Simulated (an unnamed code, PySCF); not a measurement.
# How long does CCSD(T) take for C3H10B2OS?

C3H10B2OS (SMILES BSBOCCC) has 17 atoms, and is taken here as neutral and with spin multiplicity 1. A run at the CCSD(T)/def2-SVP level (152 basis functions) took 59 s in the unnamed code, on 4 threads of an Arm Neoverse N1.

Neighbour distances include: B–S 1.79 to 1.86 Å, C–O 1.43 Å, B–O 1.34 Å, C–C 1.52 Å. Single points, computed with the unnamed code. Each run used 4 threads of an Arm Neoverse N1.
- MP2 (def2-TZVPP, 368 functions; 11 frozen orbitals): 16 s; energy −642.50987 hartree, correlation energy −1.13580 hartree
- CCSD(T) (def2-SVP, 152 functions; 11 frozen orbitals): 59 s; energy −641.98946 hartree, correlation energy −1.02332 hartree

No ratio is drawn from the two times, since the runs differ in settings.

Another geometry was used too. Neighbour distances include: B–S 1.76 to 1.83 Å, C–O 1.41 Å, B–O 1.32 Å, C–C 1.52 to 1.53 Å. NMR calculation with field gradients and fields on a grid, computed with PySCF 2.14.0 (with in-house routines). Settings: pcSseg-1 (176 functions); density fitting; PBE0. Result: mean C shielding 145.9 ppm, mean H shielding 28.04 ppm, HOMO–LUMO gap 6.61 eV.

Another geometry was used too. Neighbour distances include: B–S 1.75 to 1.86 Å, C–O 1.41 Å, B–O 1.31 Å, C–C 1.52 to 1.53 Å. Single point, run with the unnamed code. Settings: def2-SVP (152 functions); no search from other starts. r²SCAN-D4 took 3.9 s on 4 threads of an Arm Neoverse N1. Result: energy −643.03704 hartree.

The CCSD(T)/def2-SVP run was launched with `dft run input.yaml --threads 4 --pin off --max-ram 7830MiB --events-out events.jsonl --progress --plain --runs-dir runs`.

Times are wall-clock times, each measured once on a shared host, where other jobs can slow it. The unnamed code was a development build of December 2026, and later builds may differ in speed. Unless noted, its times include a search for a lower state from other starts. Results belong to these settings; their convergence is not shown here.
